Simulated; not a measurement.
# C8H20Cl2N2Ti: results and run times by method

C8H20Cl2N2Ti has 33 atoms, and is taken here with a charge of +1 and with spin multiplicity 2. A run at the PBE0-D4/def2-SVP level (307 basis functions) needed 51 s, on 4 threads of an Arm Neoverse V2.

Neighbour distances include: Ti–Cl 2.24 to 2.26 Å, Ti–N 1.85 to 1.86 Å, Ti–C 2.73 to 2.75 Å, C–N 1.45 to 1.46 Å. Single points, run with an electronic-structure code. Settings: def2-SVP (307 functions); unrestricted; no search from other starts. Each one ran with 4 threads of an Arm Neoverse V2.

| Method | Energy (hartree) | Wall time | Notes |
| --- | --- | --- | --- |
| PBE-D4 | −2194.35535 | 24 s | started from an earlier run |
| PBE0-D4 | −2194.48879 | 51 s |  |

No cost ratio is given, since the runs differ in settings.

The PBE0-D4 run was launched with `dft run in.yaml --threads 4 --pin off --events-out ev --progress --plain --max-ram 6963MiB`.

Each time is the wall time of a single run on a host shared with other jobs, which makes it rough. The program was a development build of December 2026, and later builds may differ in speed. The results hold for the settings shown, and need not be converged.
